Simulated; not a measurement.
# SnSiNH4Br: results and run times by method

SnSiNH4Br (SMILES [SiH2]=[NH+][SnH-][Br]) has 8 atoms, and is taken here as neutral and with spin multiplicity 1. A run at the r²SCAN-D4/def2-SVP level (110 basis functions) needed 2.9 s, on 2 threads of an Arm Neoverse V1. Every run below took under ten seconds.

Neighbour distances include: Sn–Br 2.53 Å, Sn–N 2.54 Å, Si–N 1.63 Å, Sn–H 1.89 Å. Single points, run with an electronic-structure code. Each one ran with 2 threads of an Arm Neoverse V1.
- r²SCAN-D4 (def2-SVP, 110 functions; no search from other starts; core potential): 2.9 s; energy −3134.68229 hartree
- HF (STO-3G, 63 functions): 1.3 s; energy −8849.57583 hartree

No ratio is drawn from the two times, since the runs differ in settings.

The r²SCAN-D4/def2-SVP run was launched with `dft run input.yaml --threads 2 --pin off --max-ram 4350MiB --events-out events.jsonl --progress --plain --runs-dir runs`.

Times are wall-clock times, each measured once on a shared host, where other jobs can slow it. The program was a development build of December 2026, and later builds may differ in speed. Unless noted, its times include a search for a lower state from other starts. Results belong to these settings; their convergence is not shown here.
